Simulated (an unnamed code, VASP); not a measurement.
# RbH: results and run times by method

The system is a crystal of composition RbH. A run at the G₀W₀+BSE@LDA level (2 atoms, 5×5×5 k mesh) finished in 5.1 min in VASP, with 1 MPI rank on an Intel Xeon 6975P-C (Granite Rapids).

Cell: 2 atoms, space group Fm-3m, edges of 4.246 Å, angles of 60°, 27.06 Å³ per atom. Single points, run with the unnamed code. Settings: no spin polarisation.

| Method | Basis | k mesh | Gap (eV) | Pressure (GPa) | Correlation energy (eV/atom) | Hardware | Notes |
| --- | --- | --- | --- | --- | --- | --- | --- |
| PBE | PAW, 420 eV | 6×6×6 | 2.91 | 0.3 | – | 4 threads, Arm Neoverse V1 | also forces, stress and fields on a grid |
| r²SCAN | PAW, 500 eV | 6×6×6 | 3.32 | 0.0 | – | 4 threads, Arm Neoverse N1 | also forces and stress |
| HSE06 | PAW, 420 eV | 6×6×6 | 3.91 | 0.1 | – | 2 threads, Arm Neoverse V1 | also forces, stress and bands on a path |
| PBE0 | PAW, 420 eV | 6×6×6 | 4.63 | 0.1 | – | 2 threads, Arm Neoverse V1 | also forces, stress and bands on a path |
| RPA@PBE | norm-conserving potentials, 980 eV | 4×4×4 | – | – | −6.905 | 1 × NVIDIA H100 + 1 thread, AMD EPYC 7R13 (Zen 3) | response to 480 eV, extrapolated |
| G₀W₀@HSE06 | PAW, 420 eV | 6×6×6 | 5.72 | – | – | 1 × NVIDIA H100 + 2 threads, AMD EPYC 7R13 (Zen 3) | 296 empty bands; screening to 180 eV; contour deformation |
| G₀W₀@PBE | PAW, 420 eV | 6×6×6 | 5.09 | – | – | 1 × NVIDIA H100 + 2 threads, AMD EPYC 7R13 (Zen 3) | 575 empty bands; screening to 260 eV; contour deformation |
| G₀W₀@PBE0 | PAW, 420 eV | 6×6×6 | 5.99 | – | – | 1 × NVIDIA H100 + 2 threads, AMD EPYC 7R13 (Zen 3) | 296 empty bands; screening to 180 eV; contour deformation |

No ratio to PBE is drawn for the higher levels, since the runs differ in hardware and settings. The gap is 1.00 eV wider with HSE06 than with PBE. The 5.72 eV of G₀W₀@HSE06 is a quasiparticle gap; its starting point has 3.91 eV.

Another cell: 2 atoms, space group Fm-3m, edges of 4.269 Å, angles of 60°, 27.50 Å³ per atom. Single points, run with VASP 6.6.1. Settings: no spin polarisation.

| Method | Basis | k mesh | Gap (eV) | Lowest direct exciton (eV) | Pressure (GPa) | Wall time | Hardware | Notes |
| --- | --- | --- | --- | --- | --- | --- | --- | --- |
| PBE | PAW (H_GW, Rb_sv_GW), 450 eV | 5×5×5 | 3.43 | – | −0.2 | 11 s | 1 MPI rank, Intel Xeon 6975P-C (Granite Rapids) |  |
| r²SCAN | PAW (H, Rb_sv), 550 eV | 6×6×6 | 3.33 | – | −0.2 | 31 s | 1 MPI rank, Intel Xeon Platinum 8488C (Sapphire Rapids) |  |
| PBE0 | PAW (H, Rb_sv), 520 eV | 6×6×6 | 4.63 | – | −0.1 | 4.9 min | 4 MPI ranks, Intel Xeon 6975P-C (Granite Rapids) | PRECFOCK = Fast; also bands on a path |
| G₀W₀@PBE | PAW (H_GW, Rb_sv_GW), 500 eV | 4×4×4 | 5.17 | – | – | 22 min | 1 MPI rank, AMD EPYC 7R43 (Zen 3) | 528 bands; screening to 200 eV; PRECFOCK = Fast |
| QSGW₀@PBE | PAW (H_GW, Rb_sv_GW), 450 eV | 4×4×4 | 5.49 | – | – | 16 min | 1 MPI rank, Intel Xeon Platinum 8259CL (Cascade Lake) | 129 bands; screening to 100 eV; 4 iterations; PRECFOCK = Fast |
| G₀W₀+BSE@LDA | PAW (H_GW, Rb_sv_GW), 450 eV | 5×5×5 | 5.39 | 4.33 | – | 5.1 min | 1 MPI rank, Intel Xeon 6975P-C (Granite Rapids) | 190 bands; screening to 100 eV; BSE over 4 filled and 4 empty bands; PRECFOCK = Fast in GW |

No ratio to PBE is drawn for the higher levels, since the runs differ in hardware or settings. The 5.17 eV of G₀W₀@PBE is a quasiparticle gap; its starting point has 2.91 eV. The exciton of G₀W₀+BSE@LDA is to be compared with that run's direct quasiparticle gap of 5.44 eV. The times of r²SCAN and PBE0 include a first step with PBE, which took 8.5 s and 2.8 s. Of the 5.1 min for G₀W₀+BSE@LDA, the GW step itself took 3.8 min and the BSE step took 41 s. A busy host probably lengthened the run of G₀W₀@PBE.

Starting cell: 2 atoms, space group Fm-3m, edges of 4.246 Å, angles of 60°, 27.06 Å³ per atom. Relaxation of cell and atoms, computed with VASP 6.6.1. Settings: plane waves to 500 eV with PAW (H, Rb_sv); a 4×4×4 k mesh; no spin polarisation. HSE06 took 2.6 min with 1 MPI rank on an Intel Xeon Platinum 8488C (Sapphire Rapids). Result: relaxed volume 27.20 Å³/atom, gap 3.91 eV.

The time of HSE06 includes a first relaxation with PBE, which took 8.4 s.

Starting cell: 2 atoms, space group Fm-3m, edges of 4.274 Å, angles of 60°, 27.60 Å³ per atom. Relaxations of cell and atoms, computed with VASP 6.6.1. Settings: a 6×6×6 k mesh; no spin polarisation. Hardware for each run: 1 MPI rank on an Intel Xeon Platinum 8375C (Ice Lake).

| Method | Basis | Relaxed volume (Å³/atom) | Gap (eV) | Wall time |
| --- | --- | --- | --- | --- |
| PBEsol | PAW (H, Rb_sv), 500 eV | 26.02 | 2.69 | 22 s |
| r²SCAN | PAW (H, Rb_sv), 550 eV | 27.09 | 3.32 | 2.6 min |

No ratio is drawn from the two times, since the runs differ in settings. The time of r²SCAN includes a first relaxation with PBE, which took 16 s.

Each step of the G₀W₀+BSE@LDA run was launched with `mpirun -np 1 vasp_std > vasp.out`.

Each time is the wall time of a single run on a host shared with other jobs, which makes it rough. Gaps are read on the k mesh, which can miss the band edges. Results belong to these settings; their convergence is not shown here.
